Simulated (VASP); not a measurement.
WF2 at 3 levels of theory: results, times and hardware

The system is a crystal of composition WF2. A relaxation of cell and atoms at the r²SCAN+U level (3 atoms, 12×12×4 k mesh) took 91 min in VASP, with 1 MPI rank on an Intel Xeon.

Starting cell: 3 atoms, space group P-3m1, edges of 2.831, 2.831 and 4.429 Å, angles of 90°, 90° and 120°, 10.25 Å³ per atom. Relaxations of cell and atoms, computed with VASP 6.6.1. Settings: a 12×12×4 k mesh.

Method    Basis                  Relaxed volume (Å³/atom)  Gap (eV)  Net moment (μB)  Wall time  Hardware                                         Notes
PBE       PAW (F, W_sv), 600 eV  12.29                     none      –                3.9 min    1 MPI rank, Intel Xeon                           no spin polarisation
PBEsol    PAW (F, W_sv), 600 eV  11.86                     none      –                2.4 min    1 MPI rank, Intel Xeon 6975P-C (Granite Rapids)  no spin polarisation
r²SCAN+U  PAW (F, W_sv), 660 eV  12.82                     none      0.85             91 min     1 MPI rank, Intel Xeon                           U = 6.2 eV on W; spin-polarised; also populations

No ratio to PBE is drawn for r²SCAN+U, since the runs differ in settings. The time of r²SCAN+U includes a first relaxation with PBE, which took 15 min.

Each step of the r²SCAN+U run was launched with:
    mpirun -np 1 vasp_std > vasp.out

Times are wall-clock times, each measured once on a shared host, where other jobs can slow it. The results hold for the settings shown, and need not be converged.
